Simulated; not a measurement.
C4H3BrO: results and run times by method

C4H3BrO has 9 atoms, and is taken here as neutral and with spin multiplicity 3, which need not be its ground state. A run at the ωB97/def2-mTZVPP level (151 basis functions) took 3.4 s, on 4 threads of an Arm Neoverse V2. Every run below took under ten seconds.

Neighbour distances: C–Br 2.30 Å, C–O 0.90 to 1.55 Å, C–C 0.95 to 1.72 Å, C–H 0.76 to 0.93 Å. No bond of normal length joins C4H2BrO and H, which come within 1.50 Å. The geometry need not be a minimum. Single point with forces, computed with an electronic-structure code. Settings: def2-mTZVPP (151 functions); unrestricted; density fitting. ωB97 took 3.4 s on 4 threads of an Arm Neoverse V2. Result: energy −2802.59151 hartree, dipole 7.01 D.

Another geometry was used too. Neighbour distances: C–Br 1.85 Å, C–O 1.35 to 1.36 Å, C–C 1.31 to 1.41 Å, C–H 1.08 to 1.10 Å. The geometry need not be a minimum. Single point with forces, run with an electronic-structure code. Settings: def2-TZVP (221 functions); unrestricted; density fitting. LDA took 4.8 s on 4 threads of an Arm Neoverse V2. Result: energy −2798.01601 hartree, dipole 1.42 D.

The ωB97/def2-mTZVPP run was launched with:
    dft run in.yaml --threads 4 --pin off --events-out ev --progress --plain --max-ram 10444MiB

Each time is the wall time of a single run on a host shared with other jobs, which makes it rough. The times of the program are those of a development build of December 2026. Unless noted, its times include a search for a lower state from other starts. The results hold for the settings shown, and need not be converged.
